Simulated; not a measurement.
Timings for Si2TeClF: r²SCAN and PBE0

Si2TeClF (SMILES F[Si]#[Te]#[Si]Cl) has 5 atoms, and is taken here as neutral and with spin multiplicity 3, which need not be its ground state. A run at the PBE0/def2-TZVPD level (231 basis functions) took 53 s, on 1 thread of an AMD EPYC 7R43 (Zen 3).

Neighbour distances: Si–Te 2.55 to 2.56 Å, Si–Cl 2.10 Å, Si–F 1.64 Å. Single point, run with an electronic-structure code. Settings: def2-TZVPD (231 functions); unrestricted; core potential. PBE0 took 53 s on 1 thread of an AMD EPYC 7R43 (Zen 3). Result: energy −1406.68652 hartree.

Another geometry was used too. Neighbour distances: Si–Te 2.50 to 2.51 Å, Si–Cl 2.09 Å, Si–F 1.66 Å. Single point, run with an electronic-structure code. Settings: def2-SVP (94 functions); unrestricted; no search from other starts; core potential. r²SCAN-D4 took 8.7 s on 1 thread of an AMD EPYC 7R43 (Zen 3). Result: energy −1406.64421 hartree.

The PBE0/def2-TZVPD run was launched with:
    dft run input.yaml --threads 1 --pin off --max-ram 2610MiB --events-out events.jsonl --progress --plain --runs-dir runs

Each time is the wall time of a single run on a host shared with other jobs, which makes it rough. The times of the program are those of a development build of December 2026. Unless noted, its times include a search for a lower state from other starts. Results belong to these settings; their convergence is not shown here.
